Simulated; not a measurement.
# The cost of calculations on Pd2S2

Pd2S2 has 4 atoms, and is taken here with a charge of −1 and with spin multiplicity 4, which need not be its ground state. A run at the CCSD(T)/def2-SVPD level (122 basis functions) needed 27 s, on 4 threads of an AMD EPYC 9R45 (Zen 5), building on an earlier run. Every run below took under a minute.

Neighbour distances: Pd–Pd 2.55 Å, Pd–S 2.31 Å. Single points, computed with an electronic-structure code. Settings: unrestricted; no search from other starts; core potential; started from an earlier run. Hardware for each run: 4 threads of an AMD EPYC 9R45 (Zen 5).

| Method | Basis | Energy (hartree) | Correlation energy (hartree) | Wall time | Notes |
| --- | --- | --- | --- | --- | --- |
| LDA | def2-TZVPD (172 functions) | −1049.25253 | – | 0.85 s |  |
| PBE-D4 | def2-TZVPD (172 functions) | −1052.11009 | – | 1.2 s |  |
| r²SCAN-D4 | def2-TZVPD (172 functions) | −1052.42796 | – | 2.9 s |  |
| HF | def2-TZVPD (172 functions) | −1049.24152 | – | 5.0 s |  |
| B3LYP-D4 | def2-TZVPD (172 functions) | −1052.50028 | – | 2.7 s |  |
| BHLYP-D4 | def2-TZVPD (172 functions) | −1052.10309 | – | 9.5 s |  |
| PBE0-D4 | def2-TZVPD (172 functions) | −1052.07180 | – | 2.4 s |  |
| MP2 | def2-TZVPD (172 functions) | −1050.56021 | −1.31867 | 2.9 s | 10 frozen orbitals |
| RPA@PBE | def2-TZVPD (172 functions) | −1051.07655 | −1.97536 | 2.9 s | 10 frozen orbitals |
| CCSD(T) | def2-SVPD (122 functions) | −1049.97458 | −1.05670 | 27 s | 10 frozen orbitals |

No ratio to PBE-D4/def2-TZVPD is drawn for the higher levels, because of different settings or a start from an earlier run. The highest filled level lies above zero in at least one run, where the extra charge is then held only by the finite basis. The T1 diagnostic reaches 0.078, so coupled cluster is less dependable here than usual.

The CCSD(T)/def2-SVPD run was launched with `dft run in.yaml --threads 4 --pin off --events-out ev --progress --plain --max-ram 3916MiB`.

Times are wall-clock times, each measured once on a shared host, where other jobs can slow it. The program was a development build of December 2026, and later builds may differ in speed. Results belong to these settings; their convergence is not shown here.
